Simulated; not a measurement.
# The cost of calculations on MgP

MgP has 2 atoms, and is taken here as neutral and with spin multiplicity 4, which need not be its ground state. A run at the CCSD(T)/def2-QZVPP level (133 basis functions) finished in 9.0 s, on 4 threads of an Arm Neoverse V1.

Neighbour distances: Mg–P 2.54 Å. Single points, run with an electronic-structure code. Settings: def2-QZVPP (133 functions); unrestricted.

| Method | Energy (hartree) | Correlation energy (hartree) | Wall time | Hardware | Notes |
| --- | --- | --- | --- | --- | --- |
| BLYP | −541.39143 | – | 7.0 s | 1 thread, Arm Neoverse V1 |  |
| PBE | −541.09981 | – | 6.0 s | 1 thread, Arm Neoverse V1 |  |
| B97M-V | −541.24289 | – | 11 s | 1 thread, Arm Neoverse V1 |  |
| r²SCAN | −541.32692 | – | 8.0 s | 1 thread, Arm Neoverse V1 |  |
| HF | −540.34458 | – | 5.5 s | 1 thread, Arm Neoverse V1 |  |
| B3LYP | −541.41915 | – | 4.8 s | 1 thread, Arm Neoverse V1 |  |
| PBE0 | −541.14588 | – | 4.1 s | 1 thread, Arm Neoverse V1 |  |
| ωB97M-V | −541.34073 | – | 15 s | 1 thread, Arm Neoverse V1 |  |
| B2PLYP | −541.14364 | – | 7.0 s | 1 thread, Arm Neoverse V1 | 10 frozen orbitals |
| CCSD(T) | −540.49919 | −0.15460 | 9.0 s | 4 threads, Arm Neoverse V1 | 10 frozen orbitals |

No ratio to PBE is drawn for the higher levels, because of different hardware or searches for a lower state.

The CCSD(T) run was launched with `dft run in.yaml --threads 4 --pin off --events-out ev --progress --plain --max-ram 9574MiB`.

Times are wall-clock times, each measured once on a shared host, where other jobs can slow it. The program was a development build of December 2026, and later builds may differ in speed. Unless noted, its times include a search for a lower state from other starts. The results hold for the settings shown, and need not be converged.
